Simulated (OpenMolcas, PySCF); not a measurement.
How long does MP2 take for PH2O3?

PH2O3 (SMILES O=[PH]([O-])O) has 6 atoms, and is taken here with a charge of −1 and with spin multiplicity 1. A run at the MP2/def2-SVP level (70 basis functions) finished in 13 s in PySCF, on 1 thread of an Intel Xeon at 2.5 GHz (Skylake/Cascade Lake).

Neighbour distances: P–O 1.48 to 1.67 Å, P–H 1.41 Å, O–H 0.95 Å. Single points with forces, computed with PySCF 2.14.0. Each run used 1 thread of an Intel Xeon at 2.5 GHz (Skylake/Cascade Lake).

Method  Basis                      Energy (hartree)  Correlation energy (hartree)  HOMO–LUMO gap (eV)  Wall time  Notes
SVWN5   def2-SVPD (109 functions)  −565.25823        –                             5.25                42 s
HF      def2-SVP (70 functions)    −566.28654        –                             15.92               7.6 s
B3LYP   6-31G* (68 functions)      −568.32465        –                             8.48                39 s       Cartesian functions
PBE0    def2-SVP (70 functions)    −567.67714        –                             8.56                38 s
MP2     def2-SVP (70 functions)    −566.96182        −0.67528                      –                   13 s       8 frozen orbitals

At the same numerical settings on the same kind of machine, PBE0/def2-SVP took about 5.1 times as long as HF/def2-SVP. No ratio to HF/def2-SVP is drawn for B3LYP/6-31G* or MP2/def2-SVP, because of different settings or possibly different loads on the hosts.

The geometry is the same as above. Single points, run with OpenMolcas 26.06. Each run used 1 thread of an Arm Neoverse V2.

Method  Basis                      Energy (hartree)  Correlation energy (hartree)  HOMO–LUMO gap (eV)  Notes
BP86    def2-SVPD (109 functions)  −568.14193        –                             5.36                also forces
HF      def2-SVP (70 functions)    −566.28654        –                             15.92               also forces
PBE0    def2-SVP (70 functions)    −567.67715        –                             8.56                also forces
MP2     def2-SVP (70 functions)    −566.96182        −0.67528                      –                   8 frozen orbitals

The MP2/def2-SVP (PySCF) run was launched with:
    OMP_NUM_THREADS=1 python calc.py

Times are wall-clock times, each measured once on a host shared with other jobs, which makes it rough. Results belong to these settings; their convergence is not shown here.
